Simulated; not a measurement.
# What HF and r²SCAN cost for C4H7Cl2F

C4H7Cl2F (SMILES CCC(F)C(Cl)Cl) has 14 atoms, and is taken here as neutral and with spin multiplicity 1. A run at the r²SCAN-D4/def2-SVP level (141 basis functions) finished in 2.0 s, on 4 threads of an Arm Neoverse V1. Every run below took under ten seconds.

Neighbour distances: C–Cl 1.77 to 1.78 Å, C–F 1.38 Å, C–C 1.52 to 1.53 Å, C–H 1.09 to 1.10 Å. Single points, computed with an electronic-structure code. Hardware for each run: 4 threads of an Arm Neoverse V1.
- r²SCAN-D4 (def2-SVP, 141 functions; no search from other starts): 2.0 s; energy −1176.20544 hartree
- HF (STO-3G, 50 functions): 0.20 s; energy −1160.90124 hartree

No ratio is drawn from the two times, since the runs differ in settings.

The r²SCAN-D4/def2-SVP run was launched with `dft run input.yaml --threads 4 --pin off --max-ram 7830MiB --events-out events.jsonl --progress --plain --runs-dir runs`.

Times are wall-clock times, each measured once on a host shared with other jobs, which makes it rough. The times of the program are those of a development build of December 2026. Unless noted, its times include a search for a lower state from other starts. Results belong to these settings; their convergence is not shown here.
